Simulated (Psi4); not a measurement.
# How long does CCSD take for B2NH3F?

B2NH3F has 7 atoms, and is taken here with a charge of +1 and with spin multiplicity 1. A run at the CCSD/6-311+G** level (106 basis functions) finished in 28 s in Psi4, on 1 thread of an AMD EPYC 9R45 (Zen 5).

Neighbour distances: B–F 1.32 Å, B–N 1.41 to 1.42 Å, N–H 1.01 Å, B–H 1.17 Å. Single points, computed with Psi4 1.11. Settings: 6-311+G** (106 functions).
- ωB97M-V: 2.0 min on 1 thread of an Intel Xeon Platinum 8488C (Sapphire Rapids); energy −205.81878 hartree, HOMO–LUMO gap 9.28 eV
- B2PLYP (4 frozen orbitals; density fitting for correlation): 20 s on 1 thread of an Intel Xeon Platinum 8488C (Sapphire Rapids); energy −205.71460 hartree
- CCSD (4 frozen orbitals): 28 s on 1 thread of an AMD EPYC 9R45 (Zen 5); energy −205.37861 hartree, correlation energy −0.55188 hartree

No ratio to ωB97M-V is drawn for B2PLYP or CCSD, since the runs differ in hardware or settings.

The CCSD run was launched with `python run.py`.

Each time is the wall time of a single run on a host shared with other jobs, which makes it rough. The results hold for the settings shown, and need not be converged.
